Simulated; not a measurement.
# The cost of calculations on LiB2H2O

LiB2H2O has 6 atoms, and is taken here as neutral and with spin multiplicity 2. A run at the CCSD(T)/def2-TZVPP level (140 basis functions) took 65 s, on 2 threads of an Arm Neoverse V2. Every run below took under five minutes.

Neighbour distances: B–O 1.55 Å, B–B 1.55 Å, Li–B 2.11 to 2.29 Å, O–H 0.97 Å. Single points, computed with an electronic-structure code. Settings: def2-TZVPP (140 functions); unrestricted. Hardware for each run: 2 threads of an Arm Neoverse V2.
- PBE-D4: 7.0 s; energy −133.31018 hartree
- r²SCAN-D4: 17 s; energy −133.41391 hartree
- B3LYP-D4: 4.8 s; energy −133.50802 hartree
- PBE0-D4: 8.0 s; energy −133.31738 hartree
- ωB97M-V: 30 s; energy −133.42592 hartree
- CCSD(T) (3 frozen orbitals): 65 s; energy −133.20358 hartree, correlation energy −0.51830 hartree

No ratio to PBE-D4 is drawn for the higher levels, because of different settings or searches for a lower state. ⟨S²⟩ of the unrestricted determinant reaches 1.30, against 0.75 for a pure spin state. The T1 diagnostic reaches 0.065, so coupled cluster is less dependable here than usual.

The CCSD(T) run was launched with `dft run in.yaml --threads 2 --pin off --events-out ev --progress --plain --max-ram 4352MiB`.

Each time is the wall time of a single run on a host shared with other jobs, which makes it rough. The program was a development build of December 2026, and later builds may differ in speed. Unless noted, its times include a search for a lower state from other starts. The results hold for the settings shown, and need not be converged.
